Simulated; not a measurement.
# What r²SCAN and PBE0 cost for SiH6O3

SiH6O3 has 10 atoms, and is taken here as neutral and with spin multiplicity 1. A geometry optimisation at the PBE0-D4/6-31G* level (76 basis functions) finished in 64 s, on 1 thread of an Arm Neoverse V1.

Neighbour distances at the start: Si–O 1.65 to 1.67 Å, Si–H 1.48 Å, O–H 0.97 Å, H–H 0.71 Å. No bond of normal length joins SiH4O3 and H2, which come within 2.22 Å. Geometry optimisation, computed with an electronic-structure code. Settings: 6-31G* (76 functions). PBE0-D4 took 64 s on 1 thread of an Arm Neoverse V1. Result: energy −518.48021 hartree, dipole 1.75 D.

Neighbour distances at the start: Si–O 1.65 to 1.67 Å, Si–H 1.48 Å, O–H 0.96 to 0.97 Å, H–H 0.72 Å. No bond of normal length joins SiH4O3 and H2, which come within 2.22 Å. Geometry optimisation, computed with an electronic-structure code. Settings: def2-SVP (90 functions). r²SCAN-D4 took 58 s on 2 threads of an Arm Neoverse V1. Result: energy −518.47046 hartree, dipole 1.60 D.

The PBE0-D4/6-31G* run was launched with `dft run input.yaml --threads 1 --pin off --max-ram 2048MiB --backend cpu --events-out ev --progress --plain --runs-dir out`.

Each time is the wall time of a single run on a host shared with other jobs, which makes it rough. The program was a development build of December 2026, and later builds may differ in speed. Unless noted, its times include a search for a lower state from other starts. The results hold for the settings shown, and need not be converged.
